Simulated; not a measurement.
# BSiH2OICl at 2 levels of theory: results, times and hardware

BSiH2OICl (SMILES Cl[BH2-][O+]=[Si]I) has 7 atoms, and is taken here as neutral and with spin multiplicity 2. A run at the r²SCAN-D4/def2-SVP level (100 basis functions) took 4.2 s, on 2 threads of an Arm Neoverse V1. Every run below took under ten seconds.

Neighbour distances include: Si–I 2.48 Å, B–Cl 1.84 Å, Si–O 1.55 Å, B–O 1.43 Å. Single points, computed with an electronic-structure code. Settings: unrestricted. Each one ran with 2 threads of an Arm Neoverse V1.
- r²SCAN-D4 (def2-SVP, 100 functions; no search from other starts; core potential): 4.2 s; energy −1148.41642 hartree
- HF (STO-3G, 57 functions): 2.6 s; energy −7690.31817 hartree

No ratio is drawn from the two times, since the runs differ in settings.

The r²SCAN-D4/def2-SVP run was launched with `dft run input.yaml --threads 2 --pin off --max-ram 4350MiB --events-out events.jsonl --progress --plain --runs-dir runs`.

Each time is the wall time of a single run on a host shared with other jobs, which makes it rough. The times of the program are those of a development build of December 2026. Unless noted, its times include a search for a lower state from other starts. Results belong to these settings; their convergence is not shown here.
